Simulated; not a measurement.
# Timings for C2H8BFOSi: BLYP and CAM-B3LYP

C2H8BFOSi (SMILES B[SiH2]OC(C)F) has 14 atoms, and is taken here as neutral and with spin multiplicity 1. A geometry optimisation at the CAM-B3LYP-D4/STO-3G level (42 basis functions) finished in 87 s, on 1 thread of an Arm Neoverse V1. Every run below took under five minutes.

Neighbour distances at the start include: Si–O 1.76 Å, B–Si 1.96 Å, C–F 1.39 Å, C–O 1.46 Å. Geometry optimisations, run with an electronic-structure code.
- BLYP-D4 (6-31G*, 110 functions): 44 s on 2 threads of an AMD EPYC 9R14 (Zen 4); energy −570.34517 hartree, dipole 4.37 D
- CAM-B3LYP-D4 (STO-3G, 42 functions): 87 s on 1 thread of an Arm Neoverse V1; energy −563.23950 hartree, dipole 3.03 D

No cost ratio is given, since the runs differ in hardware and settings.

The CAM-B3LYP-D4/STO-3G run was launched with `dft run input.yaml --threads 1 --pin off --max-ram 2048MiB --backend cpu --events-out ev --progress --plain --runs-dir out`.

Times are wall-clock times, each measured once on a host shared with other jobs, which makes it rough. The program was a development build of December 2026, and later builds may differ in speed. Unless noted, its times include a search for a lower state from other starts. The results hold for the settings shown, and need not be converged.
